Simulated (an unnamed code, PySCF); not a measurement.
The cost of calculations on C5H10O3

C5H10O3 (SMILES COC1OCCCO1) has 18 atoms, and is taken here as neutral and with spin multiplicity 1.

Neighbour distances: C–O 1.37 to 1.43 Å, C–C 1.52 to 1.53 Å, C–H 1.09 to 1.11 Å. Single points, run with the unnamed code. Each run used 4 threads of an Arm Neoverse V1.

Method     Basis                     Energy (hartree)  Wall time  Notes
r²SCAN-D4  def2-SVP (162 functions)  −421.65094        2.6 s      no search from other starts
HF         STO-3G (50 functions)     −414.40938        0.26 s

No cost ratio is given, since the runs differ in settings.

Another geometry was used too. Neighbour distances: C–O 1.38 to 1.42 Å, C–C 1.52 to 1.53 Å, C–H 1.10 to 1.11 Å. NMR calculation, computed with PySCF 2.14.0 (with in-house routines). Settings: pcSseg-1 (186 functions); density fitting; PBE0. Result: mean C shielding 122.5 ppm, mean H shielding 27.94 ppm, HOMO–LUMO gap 8.94 eV.

The r²SCAN-D4/def2-SVP run was launched with:
    dft run input.yaml --threads 4 --pin off --max-ram 7830MiB --events-out events.jsonl --progress --plain --runs-dir runs

Times are wall-clock times, each measured once on a shared host, where other jobs can slow it. The unnamed code was a development build of December 2026, and later builds may differ in speed. Unless noted, its times include a search for a lower state from other starts. The results hold for the settings shown, and need not be converged.
